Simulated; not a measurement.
# Timings for CaSiH3OI: HF and r²SCAN

CaSiH3OI has 7 atoms, and is taken here as neutral and with spin multiplicity 1. A run at the r²SCAN-D4/def2-SVP level (97 basis functions) needed 4.5 s, on 1 thread of an Arm Neoverse V1.

Neighbour distances include: Ca–I 2.91 Å, Ca–Si 2.79 Å, Ca–O 2.15 Å, Si–O 1.51 Å. No bond of normal length joins CaSiHOI, H and H, which come within 0.82 Å. Single points, run with an electronic-structure code. Each run used 1 thread of an Arm Neoverse V1.

| Method | Basis | Energy (hartree) | Wall time | Notes |
| --- | --- | --- | --- | --- |
| r²SCAN-D4 | def2-SVP (97 functions) | −1341.61795 | 4.5 s | no search from other starts; core potential |
| HF | STO-3G (57 functions) | −7881.79030 | 0.80 s |  |

No ratio is drawn from the two times, since the runs differ in settings.

The r²SCAN-D4/def2-SVP run was launched with `dft run input.yaml --threads 1 --pin off --max-ram 2610MiB --events-out events.jsonl --progress --plain --runs-dir runs`.

Times are wall-clock times, each measured once on a shared host, where other jobs can slow it. The times of the program are those of a development build of December 2026. Unless noted, its times include a search for a lower state from other starts. The results hold for the settings shown, and need not be converged.
